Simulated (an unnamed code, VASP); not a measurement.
# What PBE and HSE06 cost for Ga2O2

The system is a slab of composition Ga2O2. A run at the HSE06 level (4 atoms, 6×6×1 k mesh) needed 63 s in the unnamed code, on 4 threads of an Arm Neoverse V1.

Cell: 4 atoms, edges of 3.058, 3.058 and 31.592 Å, angles of 90°, 90° and 120°. Single points with forces and stress, run with the unnamed code. Settings: no spin polarisation.

| Method | Basis | k mesh | Gap (eV) | Largest force (eV/Å) | Wall time | Hardware | Notes |
| --- | --- | --- | --- | --- | --- | --- | --- |
| PBE | PAW, 420 eV | 6×6×1 | 1.73 | 0.457 | 1.7 s | 4 threads, Arm Neoverse V1 |  |
| r²SCAN | PAW, 500 eV | 12×12×1 | 2.24 | 0.000 | 29 s | 4 threads, Intel Xeon at 2.5 GHz (Skylake/Cascade Lake) | also bands on a path and fields on a grid |
| HSE06 | PAW, 420 eV | 6×6×1 | 2.80 | 0.232 | 63 s | 4 threads, Arm Neoverse V1 |  |
| HSE06 | PAW, 420 eV | 6×6×1 | 2.79 | 0.232 | 61 s | 1 × NVIDIA H100 + 2 threads, AMD EPYC 7R13 (Zen 3) | also bands on a path |

With matching settings and hardware, HSE06 (CPU) took about 37 times as long as PBE. No ratio to PBE is drawn for r²SCAN or HSE06 (GPU), since the runs differ in hardware and settings. From PBE to HSE06 (CPU) the gap goes from 1.73 to 2.80 eV.

The cell is the same as above. Single points with forces and stress, computed with VASP 6.6.1. Settings: no spin polarisation. Each one ran with 1 MPI rank on an AMD EPYC (Zen 5).

| Method | Basis | k mesh | Gap (eV) | Largest force (eV/Å) | Notes |
| --- | --- | --- | --- | --- | --- |
| PBE | PAW (Ga_d, O), 520 eV | 12×12×1 | 1.71 | 0.503 | also fields on a grid |
| r²SCAN | PAW (Ga_d, O), 580 eV | 12×12×1 | 2.22 | 0.104 |  |
| HSE06 | PAW (Ga_d, O), 520 eV | 6×6×1 | 2.78 | 0.198 |  |

r²SCAN and HSE06 include a first step with PBE.

The HSE06 (unnamed code, CPU) run was launched with `dft run input.yaml --threads 4 --pin off --max-ram 4608MiB --backend cpu --events-out ev --progress --plain --runs-dir out`.

Each time is the wall time of a single run on a shared host, where other jobs can slow it. Other jobs may have used the GPU too. The unnamed code was a development build of December 2026, and later builds may differ in speed. Gaps lie between the cell's highest filled and lowest empty level on the k mesh. Results belong to these settings; their convergence is not shown here.
